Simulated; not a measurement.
# C3H9In: results and run times by method

C3H9In has 13 atoms, and is taken here with a charge of +1 and with spin multiplicity 2. A run at the PBE0-D4/def2-TZVP level (197 basis functions) took 4.4 s, on 4 threads of an Arm Neoverse V2, building on an earlier run.

Neighbour distances: In–C 2.18 Å, C–C 1.52 to 1.53 Å, In–H 1.74 Å, C–H 1.10 to 1.11 Å. Single points, run with an electronic-structure code. Settings: def2-TZVP (197 functions); unrestricted; no search from other starts; core potential; started from an earlier run. Each one ran with 4 threads of an Arm Neoverse V2.

| Method | Energy (hartree) | Wall time |
| --- | --- | --- |
| PBE-D4 | −309.38039 | 3.0 s |
| r²SCAN-D4 | −309.54328 | 7.0 s |
| PBE0-D4 | −309.39976 | 4.4 s |

No ratio to PBE-D4 is drawn for r²SCAN-D4 or PBE0-D4, because of a start from an earlier run.

The PBE0-D4 run was launched with `dft run in.yaml --threads 4 --pin off --events-out ev --progress --plain --max-ram 3916MiB`.

Each time is the wall time of a single run on a host shared with other jobs, which makes it rough. The program was a development build of December 2026, and later builds may differ in speed. Results belong to these settings; their convergence is not shown here.
